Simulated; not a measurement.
# Timings for C3H11BSSi: HF and r²SCAN

C3H11BSSi (SMILES C[S+]1[BH2-]C[SiH2]C1) has 17 atoms, and is taken here as neutral and with spin multiplicity 1. A run at the r²SCAN-D4/def2-SVP level (147 basis functions) took 2.5 s, on 4 threads of an Arm Neoverse V1. Every run below took under ten seconds.

Neighbour distances include: C–S 1.82 Å, B–S 1.99 Å, Si–C 1.89 to 1.93 Å, B–C 1.64 Å. Single points, computed with an electronic-structure code. Each one ran with 4 threads of an Arm Neoverse V1.

| Method | Basis | Energy (hartree) | Wall time | Notes |
| --- | --- | --- | --- | --- |
| r²SCAN-D4 | def2-SVP (147 functions) | −833.00878 | 2.5 s | no search from other starts |
| HF | STO-3G (49 functions) | −821.83361 | 0.22 s |  |

No cost ratio is given, since the runs differ in settings.

The r²SCAN-D4/def2-SVP run was launched with `dft run input.yaml --threads 4 --pin off --max-ram 7830MiB --events-out events.jsonl --progress --plain --runs-dir runs`.

Each time is the wall time of a single run on a shared host, where other jobs can slow it. The program was a development build of December 2026, and later builds may differ in speed. Unless noted, its times include a search for a lower state from other starts. Results belong to these settings; their convergence is not shown here.
